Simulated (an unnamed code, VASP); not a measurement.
# How long does r²SCAN take for Cu2SiO3?

The system is a crystal of composition Cu2SiO3. A relaxation of cell and atoms at the r²SCAN+rVV10 level (6 atoms, 12×12×2 k mesh) took 98 s in the unnamed code, on 2 threads of an Arm Neoverse V1.

Starting cell: 6 atoms, space group P-3m1, edges of 2.686, 2.686 and 12.383 Å, angles of 90°, 90° and 120°, 12.90 Å³ per atom. Relaxation of cell and atoms, computed with the unnamed code. Settings: plane waves to 500 eV with PAW; a 12×12×2 k mesh; no spin polarisation. r²SCAN+rVV10 took 98 s on 2 threads of an Arm Neoverse V1. Result: relaxed volume 11.57 Å³/atom, no gap.

The cell is the same as at the start above. Single point with forces and stress, computed with VASP 6.6.1. Settings: plane waves to 600 eV with PAW (Cu, O, Si); a 9×9×4 k mesh; no spin polarisation; PBEsol with 1 MPI rank on an Intel Xeon. Result: no gap, pressure 0.5 GPa, largest force 0.038 eV/Å.

The r²SCAN+rVV10 run was launched with `dft run input.yaml --threads 2 --pin off --max-ram 2211MiB --backend cpu --events-out ev --progress --plain --runs-dir out`.

Each time is the wall time of a single run on a shared host, where other jobs can slow it. The unnamed code was a development build of December 2026, and later builds may differ in speed. The results hold for the settings shown, and need not be converged.
